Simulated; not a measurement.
C2H7Ge: results and run times by method

C2H7Ge has 10 atoms, and is taken here as neutral and with spin multiplicity 2. A run at the CCSD(T)/def2-TZVPP level (208 basis functions) needed 36 s, on 8 threads of an Intel Xeon 6975P-C (Granite Rapids). Every run below took under a minute.

Neighbour distances: C–C 1.30 Å, Ge–H 1.53 to 1.54 Å, C–H 1.08 to 1.09 Å. No bond of normal length joins GeH4 and C2H3, which come within 2.69 Å. The geometry need not be a minimum. Single points, run with an electronic-structure code. Settings: unrestricted. Each one ran with 8 threads of an Intel Xeon 6975P-C (Granite Rapids).

Method     Basis                       Energy (hartree)  Correlation energy (hartree)  Wall time  Notes
BLYP-D4    def2-TZVPP (208 functions)  −2157.33878       –                             0.75 s
PBE-D4     def2-TZVPP (208 functions)  −2156.88427       –                             0.75 s
B97M-V     def2-TZVPP (208 functions)  −2156.93661       –                             2.4 s
r²SCAN-D4  def2-TZVPP (208 functions)  −2157.25980       –                             1.4 s
HF         STO-3G (35 functions)       −2130.50504       –                             0.10 s
B3LYP-D4   def2-TZVPP (208 functions)  −2157.38761       –                             1.1 s
PBE0-D4    def2-TZVPP (208 functions)  −2156.95413       –                             1.1 s
ωB97M-V    def2-TZVPP (208 functions)  −2157.13858       –                             2.6 s
PBE-QIDH   def2-TZVPP (208 functions)  −2156.60777       –                             1.6 s      11 frozen orbitals
MP2        def2-QZVPP (413 functions)  −2155.99547       −0.84940                      6.0 s      11 frozen orbitals
RPA@PBE    def2-TZVPP (208 functions)  −2156.05420       −1.00789                      1.5 s      11 frozen orbitals
CCSD(T)    def2-TZVPP (208 functions)  −2155.74114       −0.64137                      36 s       11 frozen orbitals

No ratio to PBE-D4/def2-TZVPP is drawn for the higher levels, because of different settings or searches for a lower state. ⟨S²⟩ of the unrestricted determinant reaches 1.11, against 0.75 for a pure spin state.

The CCSD(T)/def2-TZVPP run was launched with:
    dft run in.yaml --threads 8 --pin off --events-out ev --progress --plain --max-ram 19148MiB

Times are wall-clock times, each measured once on a shared host, where other jobs can slow it. The times of the program are those of a development build of December 2026. Unless noted, its times include a search for a lower state from other starts. The results hold for the settings shown, and need not be converged.
